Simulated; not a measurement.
# What HF and r²SCAN cost for C2H8BSe

C2H8BSe (SMILES CBC[SeH2+]) has 12 atoms, and is taken here with a charge of +1 and with spin multiplicity 1. A run at the r²SCAN-D4/def2-SVP level (114 basis functions) needed 3.6 s, on 2 threads of an Intel Xeon at 2.5 GHz (Skylake/Cascade Lake). Every run below took under ten seconds.

Neighbour distances include: C–Se 1.98 Å, B–C 1.55 to 1.58 Å, Se–H 1.46 Å, C–H 1.09 to 1.10 Å. Single points, run with an electronic-structure code. Each one ran with 2 threads of an Intel Xeon at 2.5 GHz (Skylake/Cascade Lake).
- r²SCAN-D4 (def2-SVP, 114 functions; no search from other starts): 3.6 s; energy −2506.68257 hartree
- HF (STO-3G, 41 functions): 0.57 s; energy −2477.18199 hartree

No cost ratio is given, since the runs differ in settings.

The r²SCAN-D4/def2-SVP run was launched with `dft run input.yaml --threads 2 --pin off --max-ram 4350MiB --events-out events.jsonl --progress --plain --runs-dir runs`.

Times are wall-clock times, each measured once on a host shared with other jobs, which makes it rough. The times of the program are those of a development build of December 2026. Unless noted, its times include a search for a lower state from other starts. Results belong to these settings; their convergence is not shown here.
